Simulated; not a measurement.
# Timings for GeSiH7OF: PBE and B3LYP

GeSiH7OF has 11 atoms, and is taken here as neutral and with spin multiplicity 1. A geometry optimisation at the B3LYP/def2-mTZVP level (122 basis functions) needed 55 s, on 4 threads of an Arm Neoverse V1. Every run below took under a minute.

Neighbour distances at the start include: Ge–F 1.77 Å, Si–O 1.68 Å, Ge–H 1.53 to 1.55 Å, Si–H 1.48 to 1.49 Å. No bond of normal length joins GeH3F and SiH4O, which come within 1.87 Å. Geometry optimisation, run with an electronic-structure code. Settings: def2-mTZVP (122 functions). B3LYP took 55 s on 4 threads of an Arm Neoverse V1. Result: energy −2545.96922 hartree, dipole 4.31 D.

Neighbour distances at the start include: Ge–F 1.73 Å, Si–O 1.69 Å, Ge–H 1.54 to 1.55 Å, Si–H 1.50 to 1.51 Å. No bond of normal length joins GeH3F and SiH4O, which come within 2.12 Å. Geometry optimisation, run with an electronic-structure code. Settings: def2-SVP (113 functions). PBE took 32 s on 2 threads of an Arm Neoverse V1. Result: energy −2544.66570 hartree, dipole 2.34 D.

The B3LYP/def2-mTZVP run was launched with `dft run input.yaml --threads 4 --pin off --max-ram 5120MiB --backend cpu --events-out ev --progress --plain --runs-dir out`.

Times are wall-clock times, each measured once on a host shared with other jobs, which makes it rough. The program was a development build of December 2026, and later builds may differ in speed. Unless noted, its times include a search for a lower state from other starts. The results hold for the settings shown, and need not be converged.
